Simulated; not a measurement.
# C2H5ClGeO at 3 levels of theory: results, times and hardware

C2H5ClGeO (SMILES ClC=C[O][GeH3]) has 10 atoms, and is taken here as neutral and with spin multiplicity 1. A run at the CCSD(T)/def2-SVP level (117 basis functions) needed 20 s, on 2 threads of an Intel Xeon. Every run below took under a minute.

Neighbour distances include: Ge–O 1.83 Å, C–Cl 1.74 Å, C–O 1.35 Å, C–C 1.35 Å. Single points, computed with an electronic-structure code. Hardware for each run: 2 threads of an Intel Xeon.

| Method | Basis | Energy (hartree) | Correlation energy (hartree) | Wall time | Notes |
| --- | --- | --- | --- | --- | --- |
| MP2 | def2-TZVPP (253 functions) | −2689.43113 | −1.00600 | 12 s | 17 frozen orbitals |
| CCSD(T) | def2-SVP (117 functions) | −2688.70225 | −0.88221 | 20 s | 17 frozen orbitals |

No cost ratio is given, since the runs differ in settings.

Another geometry was used too. Neighbour distances include: Ge–O 1.77 Å, C–Cl 1.72 Å, C–O 1.35 Å, C–C 1.33 Å. Single point, run with an electronic-structure code. Settings: def2-SVP (117 functions); no search from other starts. r²SCAN-D4 took 2.0 s on 2 threads of an Intel Xeon. Result: energy −2690.97495 hartree.

The CCSD(T)/def2-SVP run was launched with `dft run input.yaml --threads 2 --pin off --max-ram 4350MiB --events-out events.jsonl --progress --plain --runs-dir runs`.

Each time is the wall time of a single run on a shared host, where other jobs can slow it. The program was a development build of December 2026, and later builds may differ in speed. Unless noted, its times include a search for a lower state from other starts. The results hold for the settings shown, and need not be converged.
